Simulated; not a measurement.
# GaAlPNH6O2 at 2 levels of theory: results, times and hardware

GaAlPNH6O2 (SMILES N[PH][Ga]([OH])[O][AlH2]) has 12 atoms, and is taken here as neutral and with spin multiplicity 3, which need not be its ground state. A run at the ωB97M-V/aug-cc-pVTZ level (435 basis functions) took 1.8 min, on one NVIDIA H100 GPU and 2 threads of an AMD EPYC 7R13 (Zen 3). Every run below took under five minutes.

Neighbour distances include: Ga–P 2.31 Å, Ga–O 1.78 to 1.79 Å, P–N 1.71 Å, Al–O 1.68 Å. Single point, computed with an electronic-structure code. Settings: aug-cc-pVTZ (435 functions); restricted open-shell. ωB97M-V took 1.8 min on one NVIDIA H100 GPU and 2 threads of an AMD EPYC 7R13 (Zen 3). Result: energy −2717.33715 hartree.

Another geometry was used too. Neighbour distances include: Ga–P 2.59 Å, Ga–O 2.00 Å, P–N 1.91 Å, Al–O 1.88 Å. The geometry need not be a minimum. Single point with forces, computed with an electronic-structure code. Settings: def2-mTZVPP (187 functions); restricted open-shell. r²SCANh-D3(BJ)-ATM took 68 s on 2 threads of an AMD EPYC 7R13 (Zen 3). Result: energy −2717.22541 hartree, dipole 3.43 D.

The ωB97M-V/aug-cc-pVTZ run was launched with `dft run in.yaml --threads 2 --pin off --events-out ev --progress --plain --max-ram 32768MiB --backend cuda --devices 0, --max-vram 18GiB`.

Each time is the wall time of a single run on a shared host, where other jobs can slow it. Other jobs may have used the GPU too. The program was a development build of December 2026, and later builds may differ in speed. Unless noted, its times include a search for a lower state from other starts. Results belong to these settings; their convergence is not shown here.
